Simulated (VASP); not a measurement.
# BiS7 at 2 levels of theory: results, times and hardware

The system is a crystal of composition BiS7. A run at the r²SCAN level (8 atoms, 6×6×6 k mesh) finished in 15 min in VASP, with 1 MPI rank on an AMD EPYC (Zen 5).

Cell: 8 atoms, space group P4/m, edges of 5.702, 5.702 and 5.662 Å, angles of 90°, 23.01 Å³ per atom. Single points with forces and stress, run with VASP 6.6.1. Settings: a 6×6×6 k mesh; no spin polarisation.

| Method | Basis | Gap (eV) | Pressure (GPa) | Largest force (eV/Å) | Wall time | Hardware | Notes |
| --- | --- | --- | --- | --- | --- | --- | --- |
| PBE | PAW (Bi_d, S), 520 eV | none | −0.3 | 0.168 | 7.8 min | 1 MPI rank, Intel Xeon Platinum 8259CL (Cascade Lake) |  |
| r²SCAN | PAW (Bi_d, S), 550 eV | none | −1.5 | 0.586 | 15 min | 1 MPI rank, AMD EPYC (Zen 5) | also fields on a grid |

No ratio is drawn from the two times, since the runs differ in hardware and settings. The time of r²SCAN includes a first step with PBE, which took 3.6 min.

Each step of the r²SCAN run was launched with `mpirun -np 1 vasp_std > vasp.out`.

Times are wall-clock times, each measured once on a shared host, where other jobs can slow it. The results hold for the settings shown, and need not be converged.
